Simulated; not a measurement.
# CH2BBrFN: results and run times by method

CH2BBrFN (SMILES C=NB(F)Br) has 7 atoms, and is taken here as neutral and with spin multiplicity 1. A run at the CCSD(T)/def2-TZVPP level (200 basis functions) finished in 1.7 min, on 4 threads of an Arm Neoverse V1. Every run below took under five minutes.

Neighbour distances include: B–Br 1.93 Å, B–F 1.32 Å, C–N 1.24 Å, B–N 1.38 Å. Single points, run with an electronic-structure code. Each one ran with 4 threads of an Arm Neoverse V1.

| Method | Basis | Energy (hartree) | Correlation energy (hartree) | HOMO–LUMO gap (eV) | Dipole (D) | Wall time | Notes |
| --- | --- | --- | --- | --- | --- | --- | --- |
| LDA | def2-TZVPP (200 functions) | −2787.83089 | – | 3.62 | – | 0.90 s |  |
| BLYP-D4 | def2-TZVPP (200 functions) | −2793.09356 | – | 3.79 | – | 1.6 s |  |
| B97M-V | def2-TZVPP (200 functions) | −2792.60564 | – | 4.47 | – | 7.5 s |  |
| r²SCAN-D4 | def2-TZVPP (200 functions) | −2792.97636 | – | 4.24 | 3.20 | 3.5 s | also forces |
| HSE06-D4 | def2-TZVPP (200 functions) | −2792.55934 | – | 5.40 | – | 2.6 s |  |
| PBE0-D4 | def2-TZVPP (200 functions) | −2792.56551 | – | 6.18 | – | 2.1 s |  |
| ωB97X-V | def2-TZVPP (200 functions) | −2792.79303 | – | 10.89 | – | 6.0 s |  |
| PBE-QIDH | def2-TZVPP (200 functions) | −2792.22012 | – | – | – | 4.3 s | 13 frozen orbitals |
| MP2 | def2-QZVPP (377 functions) | −2791.61749 | −1.34093 | – | – | 17 s | 13 frozen orbitals |
| RPA@PBE | def2-TZVPP (200 functions) | −2791.64358 | −1.48646 | – | – | 3.7 s | 13 frozen orbitals |
| CCSD(T) | def2-TZVPP (200 functions) | −2791.24208 | −1.02445 | – | – | 1.7 min | 13 frozen orbitals |

On like hardware and at like settings, PBE-QIDH/def2-TZVPP took about 2.6 times as long as BLYP-D4/def2-TZVPP, RPA@PBE/def2-TZVPP about 2.3 times and CCSD(T)/def2-TZVPP about 64 times. No ratio to BLYP-D4/def2-TZVPP is drawn for r²SCAN-D4/def2-TZVPP or MP2/def2-QZVPP, since the runs differ in settings.

Times are wall-clock times, each measured once on a host shared with other jobs, which makes it rough. The times of the program are those of a development build of December 2026. Unless noted, its times include a search for a lower state from other starts. The results hold for the settings shown, and need not be converged.
